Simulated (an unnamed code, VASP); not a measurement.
# The cost of calculations on Ba8Hf5Zr3O24

The system is a periodic cell of composition Ba8Hf5Zr3O24. A run at the HSE06 level (40 atoms, 1×1×1 shifted k mesh) needed 17 s in the unnamed code, on one NVIDIA GB300 GPU and 8 threads of an Arm Neoverse V2.

Cell: 40 atoms, edges of 8.329 Å, angles of 90°, 14.44 Å³ per atom. Single point with forces, populations and analysis of states, run with the unnamed code. Settings: plane waves to 420 eV with PAW; a 1×1×1 shifted k mesh; no spin polarisation; symmetry off. HSE06 took 17 s on one NVIDIA GB300 GPU and 8 threads of an Arm Neoverse V2. Result: gap 5.91 eV, largest force 0.079 eV/Å.

The cell is the same as above. Single point with forces, stress and fields on a grid, run with VASP 6.6.1. Settings: plane waves to 520 eV with PAW (Ba_sv, Hf_pv, O, Zr_sv); a 1×1×1 shifted k mesh; no spin polarisation; symmetry off. PBEsol result: gap 4.20 eV, pressure 0.2 GPa, largest force 0.171 eV/Å.

A busy host probably lengthened the run of PBEsol.

The HSE06 run was launched with `dft run in.yaml --threads 8 --pin off --max-ram 118750MiB --runs-dir r --events-out ev --progress --plain --backend cuda --devices 0,`.

Each time is the wall time of a single run on a host shared with other jobs, which makes it rough. Other jobs may have used the GPU too. The times of the unnamed code are those of a development build of December 2026. Gaps are read on the k mesh, which can miss the band edges. The 1×1×1 mesh is coarse, and a denser one would cost more. Results belong to these settings; their convergence is not shown here.
